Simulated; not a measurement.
# How long does r²SCAN take for C3H4LiMg?

C3H4LiMg (SMILES [CH]1[LiH]23[CH]4[MgH]2[C]143) has 9 atoms, and is taken here as neutral and with spin multiplicity 2. A run at the r²SCAN-D4/def2-SVP level (89 basis functions) finished in 6.6 s, on 2 threads of an Arm Neoverse N1. Every run below took under ten seconds.

Neighbour distances include: Mg–C 2.07 to 2.42 Å, Li–Mg 2.78 Å, C–C 1.24 to 1.35 Å, Li–C 2.10 to 2.36 Å. Single points, run with an electronic-structure code. Settings: unrestricted. Each run used 2 threads of an Arm Neoverse N1.
- r²SCAN-D4 (def2-SVP, 89 functions; no search from other starts): 6.6 s; energy −323.85916 hartree
- HF (STO-3G, 33 functions): 0.36 s; energy −318.83231 hartree

No ratio is drawn from the two times, since the runs differ in settings. ⟨S²⟩ of the unrestricted determinant reaches 1.07, against 0.75 for a pure spin state.

The r²SCAN-D4/def2-SVP run was launched with `dft run input.yaml --threads 2 --pin off --max-ram 4350MiB --events-out events.jsonl --progress --plain --runs-dir runs`.

Times are wall-clock times, each measured once on a shared host, where other jobs can slow it. The program was a development build of December 2026, and later builds may differ in speed. Unless noted, its times include a search for a lower state from other starts. Results belong to these settings; their convergence is not shown here.
